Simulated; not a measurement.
The cost of calculations on AlO6

The system is a crystal of composition AlO6. A run at the r²SCAN level (7 atoms, 8×8×4 k mesh) needed 2.5 min, on 1 thread of an Intel Xeon Platinum 8488C (Sapphire Rapids).

Starting cell: 7 atoms, space group P4/mmm, edges of 3.634, 3.634 and 7.609 Å, angles of 90°, 14.36 Å³ per atom. Relaxation of cell and atoms, run with an electronic-structure code. Further output: populations. Settings: plane waves to 420 eV with PAW; an 8×8×4 k mesh; spin-polarised. PBE took 7.9 min on 1 thread of an Intel Xeon Platinum 8488C (Sapphire Rapids). Result: relaxed volume 16.77 Å³/atom, no gap, net moment 1.90 μB.

Another cell: 7 atoms, space group P4/mmm, edges of 3.641, 3.641 and 8.856 Å, angles of 90°, 16.77 Å³ per atom. Single point with forces, stress and populations, computed with an electronic-structure code. Settings: plane waves to 500 eV with PAW; an 8×8×4 k mesh; spin-polarised. r²SCAN took 2.5 min on 1 thread of an Intel Xeon Platinum 8488C (Sapphire Rapids). Result: no gap, pressure −2.5 GPa, largest force 0.879 eV/Å, net moment 3.00 μB.

The forces show that the atoms are well away from equilibrium.

The r²SCAN run was launched with:
    dft run input.yaml --threads 1 --pin off --max-ram 2560MiB --backend cpu --events-out ev --progress --plain --runs-dir out

Times are wall-clock times, each measured once on a shared host, where other jobs can slow it. The times of the program are those of a development build of December 2026. With spin, its times can include a search for a lower state. Some runs may not have reached the lowest state. Results belong to these settings; their convergence is not shown here.
